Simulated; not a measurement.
# How long does CCSD(T) take for CH7FOSi2?

CH7FOSi2 (SMILES FC([SiH3])O[SiH3]) has 12 atoms, and is taken here as neutral and with spin multiplicity 1. A run at the CCSD(T)/def2-TZVPP level (275 basis functions) took 4.1 min, on 4 threads of an Arm Neoverse V1.

Neighbour distances include: Si–O 1.66 Å, Si–C 1.91 Å, C–F 1.39 Å, C–O 1.38 Å. Single points, run with an electronic-structure code. Each run used 4 threads of an Arm Neoverse V1.

| Method | Basis | Energy (hartree) | Correlation energy (hartree) | HOMO–LUMO gap (eV) | Dipole (D) | Wall time | Notes |
| --- | --- | --- | --- | --- | --- | --- | --- |
| PBE-D4 | def2-TZVPP (275 functions) | −795.95795 | – | 5.96 | 1.13 | 3.0 s | also forces |
| r²SCAN-D4 | def2-TZVPP (275 functions) | −796.33439 | – | 6.69 | 1.18 | 6.0 s | also forces |
| PBE0-D4 | def2-TZVPP (275 functions) | −796.02303 | – | 8.30 | – | 3.6 s |  |
| ωB97M-V | def2-TZVPP (275 functions) | −796.37026 | – | 12.30 | 1.22 | 14 s | also forces |
| ωB97X-V | def2-TZVPP (275 functions) | −796.33198 | – | 12.75 | – | 9.5 s |  |
| B2PLYP | def2-TZVPP (275 functions) | −796.10859 | – | – | – | 6.5 s | 13 frozen orbitals |
| MP2 | def2-QZVPP (521 functions) | −795.24978 | −0.97654 | – | – | 28 s | 13 frozen orbitals |
| CCSD(T) | def2-TZVPP (275 functions) | −795.23199 | −0.98704 | – | – | 4.1 min | 13 frozen orbitals |

At the same numerical settings on the same kind of machine, r²SCAN-D4/def2-TZVPP took about 2.0 times as long as PBE-D4/def2-TZVPP, and ωB97M-V/def2-TZVPP about 4.6 times. No ratio to PBE-D4/def2-TZVPP is drawn for the other higher levels, since the runs differ in settings.

Neighbour distances at the start include: Si–O 1.70 Å, Si–C 1.93 Å, C–F 1.41 Å, C–O 1.39 Å. Geometry optimisations, computed with an electronic-structure code.

| Method | Basis | Energy (hartree) | Dipole (D) | Wall time | Hardware |
| --- | --- | --- | --- | --- | --- |
| r²SCAN-D4 | def2-SVP (113 functions) | −795.86408 | 1.00 | 35 s | 1 thread, AMD EPYC 9R45 (Zen 5) |
| PBE0-D4 | def2-TZVP (209 functions) | −796.02168 | 1.22 | 47 s | 4 threads, Arm Neoverse V1 |

No cost ratio is given, since the runs differ in hardware and settings.

The CCSD(T)/def2-TZVPP run was launched with `dft run in.yaml --threads 4 --pin off --events-out ev --progress --plain --max-ram 10444MiB`.

Times are wall-clock times, each measured once on a host shared with other jobs, which makes it rough. The program was a development build of December 2026, and later builds may differ in speed. Unless noted, its times include a search for a lower state from other starts. The results hold for the settings shown, and need not be converged.
